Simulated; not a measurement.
What PBE and HSE06 cost for In16P15

The system is a supercell of composition In16P15. A run at the HSE06 level (31 atoms, 1×1×1 shifted k mesh) needed 42 s, on one NVIDIA H100 GPU and 2 threads of an AMD EPYC 7R13 (Zen 3), building on an earlier run.

Cell: 31 atoms, edges of 10.233 Å, angles of 109.5°, 26.61 Å³ per atom. Single points with forces, run with an electronic-structure code. Settings: a 1×1×1 shifted k mesh; spin-polarised; total moment held. Each run used one NVIDIA H100 GPU and 2 threads of an AMD EPYC 7R13 (Zen 3).

Method  Basis                         Gap (eV)  Largest force (eV/Å)  Net moment (μB)  Wall time  Notes
PBE     PAW (an earlier set), 550 eV  0.20      0.027                 1.00             5.5 s
r²SCAN  PAW (an earlier set), 500 eV  0.43      0.128                 1.00             9.5 s
HSE06   PAW (an earlier set), 420 eV  –         0.207                 –                42 s       started from an earlier run; also populations, field gradients and analysis of states

No ratio to PBE is drawn for r²SCAN or HSE06, since the runs differ in settings. At one k point in this cell, the results of HSE06 may be off.

Times are wall-clock times, each measured once on a host shared with other jobs, which makes it rough. Other jobs may have used the GPU too. The times of the program are those of a development build of December 2026. With spin, its times can include a search for a lower state. Gaps lie between the cell's highest filled and lowest empty level on the k mesh. The 1×1×1 mesh is coarse, and a denser one would cost more. Results belong to these settings; their convergence is not shown here.
